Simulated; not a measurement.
Rb2KScF6 at 4 levels of theory: results, times and hardware

The system is a crystal of composition Rb2KScF6. A run at the HSE06 level (10 atoms, 4×4×4 k mesh) needed 99 s, on one NVIDIA H100 GPU and 2 threads of an AMD EPYC 7R13 (Zen 3).

Cell: 10 atoms, space group I4/m, edges of 6.383 Å, angles of 120.9°, 120.9° and 88.5°, 18.14 Å³ per atom. Single points with forces, stress and bands on a path, run with an electronic-structure code. Settings: no spin polarisation.

Method  Basis        k mesh  Gap (eV)  Pressure (GPa)  Largest force (eV/Å)  Wall time  Hardware                                            Notes
PBE     PAW, 420 eV  6×6×6   6.77      2.2             0.135                 13 s       2 threads, AMD EPYC 7R13 (Zen 3)                    also fields on a grid
r²SCAN  PAW, 500 eV  6×6×6   7.55      0.0             0.004                 17 s       2 threads, AMD EPYC 7R13 (Zen 3)
HSE06   PAW, 420 eV  4×4×4   8.82      0.9             0.072                 99 s       1 × NVIDIA H100 + 2 threads, AMD EPYC 7R13 (Zen 3)
PBE0    PAW, 420 eV  4×4×4   9.59      0.8             0.071                 87 s       1 × NVIDIA H100 + 2 threads, AMD EPYC 7R13 (Zen 3)

No ratio to PBE is drawn for r²SCAN, HSE06 or PBE0, since the runs differ in hardware or settings.

Starting cell: 10 atoms, space group I4/m, edges of 6.371 Å, angles of 120°, 120° and 89.9°, 18.27 Å³ per atom. Relaxations of cell and atoms, computed with an electronic-structure code. Settings: no spin polarisation.

Method  Basis                         k mesh  Relaxed volume (Å³/atom)  Gap (eV)  Wall time  Hardware
PBE     PAW, 420 eV                   6×6×6   19.13                     6.51      52 s       2 threads, AMD EPYC 7R13 (Zen 3)
r²SCAN  PAW (an earlier set), 500 eV  4×4×4   18.16                     7.55      32 s       4 threads, Intel Xeon Platinum 8488C (Sapphire Rapids)

No ratio is drawn from the two times, since the runs differ in hardware and settings.

The r²SCAN (relaxation) run was launched with:
    dft run input.yaml --threads 4 --pin off --max-ram 10240MiB --backend cpu --events-out ev --progress --plain --runs-dir out

Each time is the wall time of a single run on a shared host, where other jobs can slow it. Other jobs may have used the GPU too. The times of the program are those of a development build of December 2026. Gaps are read on the k mesh, which can miss the band edges. Results belong to these settings; their convergence is not shown here.
